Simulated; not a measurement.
# How long does B2PLYP take for Si6H14O19?

Si6H14O19 has 39 atoms, and is taken here with a charge of −1 and with spin multiplicity 2. A run at the B2PLYP/def2-TZVP level (895 basis functions) needed 16 s, on one NVIDIA H100 GPU and 4 threads of an AMD EPYC 7R13 (Zen 3), building on an earlier run.

Neighbour distances: Si–O 1.63 to 1.69 Å, O–H 0.97 to 0.99 Å. Single points, run with an electronic-structure code. Settings: def2-TZVP (895 functions); unrestricted; no search from other starts; density fitting. Hardware for each run: one NVIDIA H100 GPU and 4 threads of an AMD EPYC 7R13 (Zen 3).

| Method | Energy (hartree) | Wall time | Notes |
| --- | --- | --- | --- |
| PBE-D4 | −3174.38829 | 7.0 s | started from an earlier run |
| PBE0-D4 | −3174.52020 | 11 s |  |
| B2PLYP | −3175.11861 | 16 s | 49 frozen orbitals; started from an earlier run |

No ratio to PBE-D4 is drawn for PBE0-D4 or B2PLYP, because of different settings or a start from an earlier run. The highest filled level lies above zero in at least one run, where the extra charge is then held only by the finite basis.

The B2PLYP run was launched with `dft run in.yaml --threads 4 --pin off --events-out ev --progress --plain --max-ram 46080MiB --backend cuda --devices 0, --max-vram 37GiB`.

Times are wall-clock times, each measured once on a host shared with other jobs, which makes it rough. Other jobs may have used the GPU too. The program was a development build of December 2026, and later builds may differ in speed. The results hold for the settings shown, and need not be converged.
